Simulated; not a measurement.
# What HF and r²SCAN cost for GaGeSiHO

GaGeSiHO has 5 atoms, and is taken here as neutral and with spin multiplicity 1. A run at the r²SCAN-D4/def2-SVP level (101 basis functions) needed 1.6 s, on 1 thread of an Intel Xeon 6975P-C (Granite Rapids).

Neighbour distances include: Ge–Si 2.39 Å, Ga–Si 2.78 Å, Ge–O 1.79 Å, Ga–O 1.86 Å. Single points, run with an electronic-structure code. Hardware for each run: 1 thread of an Intel Xeon 6975P-C (Granite Rapids).
- r²SCAN-D4 (def2-SVP, 101 functions; no search from other starts): 1.6 s; energy −4366.44541 hartree, HOMO–LUMO gap 1.80 eV
- HF (STO-3G, 51 functions): 1.5 s; energy −4312.56515 hartree

No cost ratio is given, since the runs differ in settings.

The r²SCAN-D4/def2-SVP run was launched with `dft run input.yaml --threads 1 --pin off --max-ram 2610MiB --events-out events.jsonl --progress --plain --runs-dir runs`.

Times are wall-clock times, each measured once on a shared host, where other jobs can slow it. The program was a development build of December 2026, and later builds may differ in speed. Unless noted, its times include a search for a lower state from other starts. Results belong to these settings; their convergence is not shown here.
